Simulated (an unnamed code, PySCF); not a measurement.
# Timings for C8H14Si: LDA, CCSD(T) and more

C8H14Si (SMILES C[Si](C)(C)C1C=CC=C1) has 23 atoms, and is taken here as neutral and with spin multiplicity 1. A run at the CCSD(T)/def2-TZVPP level (486 basis functions) took 51 s in the unnamed code, on one NVIDIA H100 GPU and 4 threads of an AMD EPYC 7R13 (Zen 3).

Neighbour distances: Si–C 1.87 to 1.92 Å, C–C 1.35 to 1.48 Å, C–H 1.08 to 1.10 Å. Single points, computed with the unnamed code. Each one ran with one NVIDIA H100 GPU and 4 threads of an AMD EPYC 7R13 (Zen 3).

| Method | Basis | Energy (hartree) | Correlation energy (hartree) | HOMO–LUMO gap (eV) | Dipole (D) | Wall time | Notes |
| --- | --- | --- | --- | --- | --- | --- | --- |
| LDA | def2-TZVPP (486 functions) | −598.80523 | – | 4.02 | – | 2.8 s |  |
| BLYP-D4 | def2-TZVPP (486 functions) | −602.78103 | – | 3.99 | – | 3.8 s |  |
| B97M-V | def2-TZVPP (486 functions) | −602.85929 | – | 4.36 | – | 3.9 s |  |
| r²SCAN-D4 | def2-TZVPP (486 functions) | −602.70205 | – | 4.35 | 1.14 | 3.9 s | also forces |
| HSE06-D4 | def2-TZVPP (486 functions) | −602.39783 | – | 5.16 | – | 4.8 s |  |
| PBE0-D4 | def2-TZVPP (486 functions) | −602.42516 | – | 5.94 | – | 2.3 s |  |
| r²SCANh-D4 | def2-TZVPP (486 functions) | −602.68951 | – | 5.06 | – | 5.5 s |  |
| B2PLYP | def2-TZVPP (486 functions) | −602.49390 | – | – | – | 5.5 s | 13 frozen orbitals |
| MP2 | def2-QZVPP (946 functions) | −601.74302 | −1.56147 | – | – | 9.5 s | 13 frozen orbitals |
| RPA@PBE | def2-TZVPP (486 functions) | −602.50308 | −2.42951 | – | – | 3.4 s | 13 frozen orbitals |
| CCSD(T) | def2-TZVPP (486 functions) | −601.76955 | −1.61073 | – | – | 51 s | 13 frozen orbitals |

No ratio to LDA/def2-TZVPP is drawn for the higher levels, because of different settings or a GPU on a shared host.

Another geometry was used too. Neighbour distances: Si–C 1.90 to 1.94 Å, C–C 1.35 to 1.48 Å, C–H 1.07 to 1.09 Å. NMR calculations, run with PySCF 2.14.0 (with in-house routines). Settings: pcSseg-1 (230 functions); density fitting. Each one ran with 1 thread of an Arm Neoverse V1.

| Method | Mean C shielding (ppm) | Mean H shielding (ppm) | HOMO–LUMO gap (eV) |
| --- | --- | --- | --- |
| BLYP | 102.7 | 29.67 | 4.01 |
| PBE0 | 111.0 | 29.56 | 5.98 |

The CCSD(T)/def2-TZVPP run was launched with `dft run in.yaml --threads 4 --pin off --events-out ev --progress --plain --max-ram 46080MiB --backend cuda --devices 0, --max-vram 37GiB`.

Times are wall-clock times, each measured once on a host shared with other jobs, which makes it rough. Other jobs may have used the GPU too. The unnamed code was a development build of December 2026, and later builds may differ in speed. Unless noted, its times include a search for a lower state from other starts. Results belong to these settings; their convergence is not shown here.
